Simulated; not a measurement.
# The cost of calculations on AlH3O2Cl

AlH3O2Cl has 7 atoms, and is taken here as neutral and with spin multiplicity 2. A geometry optimisation at the B3LYP/def2-SVP level (79 basis functions) needed 13 s, on 2 threads of an Intel Xeon 6975P-C (Granite Rapids). Every run below took under a minute.

Neighbour distances at the start: Al–Cl 2.19 Å, Al–O 1.69 Å, O–H 0.96 Å. No bond of normal length joins AlH2O2Cl and H, which come within 2.57 Å. Geometry optimisation, run with an electronic-structure code. Settings: def2-SVP (79 functions); unrestricted. B3LYP took 13 s on 2 threads of an Intel Xeon 6975P-C (Granite Rapids). Result: energy −854.65646 hartree, dipole 2.07 D.

Neighbour distances at the start: Al–Cl 2.19 Å, Al–O 1.71 Å, O–H 0.97 Å. No bond of normal length joins AlH2O2Cl and H, which come within 2.57 Å. Geometry optimisation, computed with an electronic-structure code. Settings: def2-SVP (79 functions); unrestricted. BLYP-D4 took 16 s on 2 threads of an Arm Neoverse V2. Result: energy −854.59629 hartree, dipole 2.04 D.

The B3LYP run was launched with `dft run input.yaml --threads 2 --pin off --max-ram 3072MiB --backend cpu --events-out ev --progress --plain --runs-dir out`.

Times are wall-clock times, each measured once on a shared host, where other jobs can slow it. The program was a development build of December 2026, and later builds may differ in speed. Unless noted, its times include a search for a lower state from other starts. Results belong to these settings; their convergence is not shown here.
